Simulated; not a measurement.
# Ba2TeSe: results and run times by method

The system is a crystal of composition Ba2TeSe. A run at the HSE06 level (4 atoms, 4×4×4 k mesh) needed 2.4 min, on 4 threads of an Arm Neoverse V2. Every run below took under five minutes.

Cell: 4 atoms, space group Pmmm, edges of 5.062, 4.858 and 6.873 Å, angles of 90°, 42.25 Å³ per atom. Single points with forces, stress and bands on a path, run with an electronic-structure code. Settings: no spin polarisation. Each one ran with 4 threads of an Arm Neoverse V2.
- PBE (plane waves to 420 eV with PAW; 6×6×4 mesh): 5.7 s; gap 1.78 eV, pressure −1.1 GPa
- r²SCAN (plane waves to 500 eV with PAW; 6×6×4 mesh): 10 s; gap 2.13 eV, pressure −1.2 GPa
- HSE06 (plane waves to 420 eV with PAW; 4×4×4 mesh): 2.4 min; gap 2.52 eV, pressure −1.4 GPa

No ratio to PBE is drawn for r²SCAN or HSE06, since the runs differ in settings.

The HSE06 run was launched with `dft run input.yaml --threads 4 --pin off --max-ram 3686MiB --backend cpu --events-out ev --progress --plain --runs-dir out`.

Each time is the wall time of a single run on a shared host, where other jobs can slow it. The program was a development build of December 2026, and later builds may differ in speed. Gaps are read on the k mesh, which can miss the band edges. Results belong to these settings; their convergence is not shown here.
